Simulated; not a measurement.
# C3H3FMgO2 at 2 levels of theory: results, times and hardware

C3H3FMgO2 has 10 atoms, and is taken here as neutral and with spin multiplicity 1. A run at the r²SCAN-D4/def2-SVP level (117 basis functions) took 3.3 s, on 2 threads of an Arm Neoverse V1. Every run below took under ten seconds.

Neighbour distances include: Mg–F 1.71 Å, Mg–O 1.84 Å, Mg–C 2.60 Å, C–O 1.25 Å. Single points, computed with an electronic-structure code. Each one ran with 2 threads of an Arm Neoverse V1.

| Method | Basis | Energy (hartree) | HOMO–LUMO gap (eV) | Wall time | Notes |
| --- | --- | --- | --- | --- | --- |
| r²SCAN-D4 | def2-SVP (117 functions) | −566.05604 | 3.91 | 3.3 s | no search from other starts |
| HF | STO-3G (42 functions) | −556.87775 | – | 0.24 s |  |

No ratio is drawn from the two times, since the runs differ in settings.

The r²SCAN-D4/def2-SVP run was launched with `dft run input.yaml --threads 2 --pin off --max-ram 5220MiB --events-out events.jsonl --progress --plain --runs-dir runs`.

Times are wall-clock times, each measured once on a shared host, where other jobs can slow it. The program was a development build of December 2026, and later builds may differ in speed. Unless noted, its times include a search for a lower state from other starts. The results hold for the settings shown, and need not be converged.
